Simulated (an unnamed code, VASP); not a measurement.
# AlB3As4: results and run times by method

The system is a crystal of composition AlB3As4. A run at the HSE06 level (8 atoms, 4×4×2 k mesh) needed 54 s in the unnamed code, on 4 threads of an Arm Neoverse V2.

Cell: 8 atoms, space group P-4m2, edges of 3.513, 3.513 and 10.235 Å, angles of 90°, 15.79 Å³ per atom. Single points with forces, stress and bands on a path, run with the unnamed code. Settings: no spin polarisation. Each run used 4 threads of an Arm Neoverse V2.

| Method | Basis | k mesh | Gap (eV) | Pressure (GPa) | Largest force (eV/Å) | Wall time | Notes |
| --- | --- | --- | --- | --- | --- | --- | --- |
| PBE | PAW, 420 eV | 8×8×4 | 0.59 | 1.9 | 0.135 | 9.7 s |  |
| r²SCAN | PAW, 500 eV | 8×8×4 | 0.81 | 0.0 | 0.003 | 14 s | also fields on a grid |
| HSE06 | PAW, 420 eV | 4×4×2 | 1.27 | −0.5 | 0.137 | 54 s | also fields on a grid |
| PBE0 | PAW, 420 eV | 4×4×2 | 1.96 | −0.6 | 0.131 | 57 s |  |

No ratio to PBE is drawn for r²SCAN, HSE06 or PBE0, since the runs differ in settings.

Starting cell: 8 atoms, space group P-4m2, edges of 3.532, 3.532 and 10.300 Å, angles of 90°, 16.06 Å³ per atom. Relaxation of cell and atoms, computed with VASP 6.6.1. Settings: plane waves to 550 eV with PAW (Al, As, B); a 6×6×2 k mesh; no spin polarisation; r²SCAN. Result: relaxed volume 15.80 Å³/atom, gap 0.81 eV.

r²SCAN includes a first relaxation with PBE.

The HSE06 run was launched with `dft run input.yaml --threads 4 --pin off --max-ram 6451MiB --backend cpu --events-out ev --progress --plain --runs-dir out`.

Times are wall-clock times, each measured once on a host shared with other jobs, which makes it rough. The unnamed code was a development build of December 2026, and later builds may differ in speed. Gaps are read on the k mesh, which can miss the band edges. Results belong to these settings; their convergence is not shown here.
